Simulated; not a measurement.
# C4H5Cl: results and run times by method

C4H5Cl (SMILES C=CC(=C)Cl) has 10 atoms, and is taken here as neutral and with spin multiplicity 1. A run at the CCSD(T)/def2-TZVPP level (236 basis functions) finished in 1.7 min, on 4 threads of an Arm Neoverse V1. Every run below took under five minutes.

Neighbour distances: C–Cl 1.73 Å, C–C 1.33 to 1.45 Å, C–H 1.08 to 1.09 Å. Single points, run with an electronic-structure code. Each one ran with 4 threads of an Arm Neoverse V1.

| Method | Basis | Energy (hartree) | Correlation energy (hartree) | HOMO–LUMO gap (eV) | Dipole (D) | Wall time | Notes |
| --- | --- | --- | --- | --- | --- | --- | --- |
| PBE-D4 | def2-TZVPP (236 functions) | −615.27431 | – | 3.88 | 1.33 | 2.1 s | also forces |
| r²SCAN-D4 | def2-TZVPP (236 functions) | −615.53911 | – | 4.20 | 1.42 | 4.1 s | also forces |
| B3LYP-D4 | def2-TZVPP (236 functions) | −615.69876 | – | 5.41 | 1.38 | 3.7 s | also forces |
| PBE0-D4 | def2-TZVPP (236 functions) | −615.32550 | – | 5.82 | – | 2.4 s |  |
| ωB97X-V | def2-TZVPP (236 functions) | −615.54626 | – | 10.16 | – | 6.0 s |  |
| B2PLYP | def2-TZVPP (236 functions) | −615.39066 | – | – | – | 4.9 s | 9 frozen orbitals |
| MP2 | def2-QZVPP (448 functions) | −614.82292 | −0.89363 | – | – | 20 s | 9 frozen orbitals |
| CCSD(T) | def2-TZVPP (236 functions) | −614.82823 | −0.91843 | – | – | 1.7 min | 9 frozen orbitals |

At the same numerical settings on the same kind of machine, r²SCAN-D4/def2-TZVPP took about 1.9 times as long as PBE-D4/def2-TZVPP, and B3LYP-D4/def2-TZVPP about 1.8 times. No ratio to PBE-D4/def2-TZVPP is drawn for the other higher levels, since the runs differ in settings.

The CCSD(T)/def2-TZVPP run was launched with `dft run in.yaml --threads 4 --pin off --events-out ev --progress --plain --max-ram 10444MiB`.

Times are wall-clock times, each measured once on a host shared with other jobs, which makes it rough. The program was a development build of December 2026, and later builds may differ in speed. Unless noted, its times include a search for a lower state from other starts. The results hold for the settings shown, and need not be converged.
